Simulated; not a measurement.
# Timings for C5H6Cl2F2: r²SCAN, CCSD(T) and more

C5H6Cl2F2 (SMILES CC(=CF)C(F)C(Cl)Cl) has 15 atoms, and is taken here as neutral and with spin multiplicity 1. A run at the CCSD(T)/def2-SVP level (164 basis functions) needed 87 s, on 4 threads of an Arm Neoverse V1. Every run below took under five minutes.

Neighbour distances: C–Cl 1.79 Å, C–F 1.34 to 1.39 Å, C–C 1.34 to 1.54 Å, C–H 1.09 to 1.10 Å. Single points, computed with an electronic-structure code. Hardware for each run: 4 threads of an Arm Neoverse V1.
- MP2 (def2-TZVPP, 385 functions; 17 frozen orbitals): 19 s; energy −1312.55490 hartree, correlation energy −1.70029 hartree
- CCSD(T) (def2-SVP, 164 functions; 17 frozen orbitals): 87 s; energy −1311.49897 hartree, correlation energy −1.42612 hartree

No ratio is drawn from the two times, since the runs differ in settings.

Another geometry was used too. Neighbour distances: C–Cl 1.77 to 1.78 Å, C–F 1.34 to 1.38 Å, C–C 1.32 to 1.53 Å, C–H 1.08 to 1.10 Å. Single point, run with an electronic-structure code. Settings: def2-SVP (164 functions); no search from other starts. r²SCAN-D4 took 2.9 s on 4 threads of an Arm Neoverse V1. Result: energy −1313.35224 hartree.

The CCSD(T)/def2-SVP run was launched with `dft run input.yaml --threads 4 --pin off --max-ram 7830MiB --events-out events.jsonl --progress --plain --runs-dir runs`.

Each time is the wall time of a single run on a host shared with other jobs, which makes it rough. The times of the program are those of a development build of December 2026. Unless noted, its times include a search for a lower state from other starts. Results belong to these settings; their convergence is not shown here.
